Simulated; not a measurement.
The cost of calculations on Mg5Cd

The system is a crystal of composition Mg5Cd. A relaxation of cell and atoms at the r²SCAN level (6 atoms, 12×12×12 k mesh) finished in 12 min, on 1 thread of an Arm Neoverse V1.

Starting cell: 6 atoms, space group R32, edges of 5.987 Å, angles of 54°, 21.77 Å³ per atom. Relaxations of cell and atoms, computed with an electronic-structure code. Settings: a 12×12×12 k mesh; no spin polarisation. Each one ran with 1 thread of an Arm Neoverse V1.

Method  Basis        Relaxed volume (Å³/atom)  Gap (eV)  Wall time
PBE     PAW, 420 eV  22.41                     none      5.9 min
r²SCAN  PAW, 500 eV  21.90                     none      12 min

No cost ratio is given, since the runs differ in settings.

The r²SCAN run was launched with:
    dft run input.yaml --threads 1 --pin off --max-ram 3072MiB --backend cpu --events-out ev --progress --plain --runs-dir out

Each time is the wall time of a single run on a shared host, where other jobs can slow it. The program was a development build of December 2026, and later builds may differ in speed. The results hold for the settings shown, and need not be converged.
